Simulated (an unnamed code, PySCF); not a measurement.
# The cost of calculations on C4H9P

C4H9P (SMILES CC=CPC) has 14 atoms, and is taken here as neutral and with spin multiplicity 1. An NMR calculation at the HSE06/pcSseg-1 level (137 basis functions) needed 12 s in PySCF, on 1 thread of an Intel Xeon at 2.6 GHz.

Neighbour distances: C–P 1.81 to 1.86 Å, C–C 1.33 to 1.49 Å, P–H 1.40 Å, C–H 1.08 to 1.09 Å. NMR calculations, run with PySCF 2.14.0 (with in-house routines). Settings: density fitting. Each one ran with 1 thread of an Intel Xeon at 2.6 GHz.
- B97-D (aug-pcSseg-1, 218 functions; continuum solvent, dimethylsulfoxide): 43 s; mean C shielding 105.2 ppm, mean H shielding 28.81 ppm, HOMO–LUMO gap 4.56 eV
- HSE06 (pcSseg-1, 137 functions; continuum solvent, chloroform): 12 s; mean C shielding 107.9 ppm, mean H shielding 28.80 ppm, HOMO–LUMO gap 5.84 eV
- PBE0 (pcSseg-1, 137 functions; also field gradients): 13 s; mean C shielding 108.6 ppm, mean H shielding 28.89 ppm, HOMO–LUMO gap 6.53 eV

No ratio to B97-D/aug-pcSseg-1 is drawn for HSE06/pcSseg-1 or PBE0/pcSseg-1, since the runs differ in settings.

Another geometry was used too. Neighbour distances: C–P 1.83 to 1.86 Å, C–C 1.33 to 1.49 Å, P–H 1.40 Å, C–H 1.08 to 1.09 Å. Single point, computed with the unnamed code. Settings: def2-SVP (119 functions); no search from other starts. r²SCAN-D4 result: energy −498.81595 hartree.

The r²SCAN-D4/def2-SVP run was launched with `dft run input.yaml --threads 2 --pin off --max-ram 4350MiB --events-out events.jsonl --progress --plain --runs-dir runs`.

Times are wall-clock times, each measured once on a shared host, where other jobs can slow it. Results belong to these settings; their convergence is not shown here.
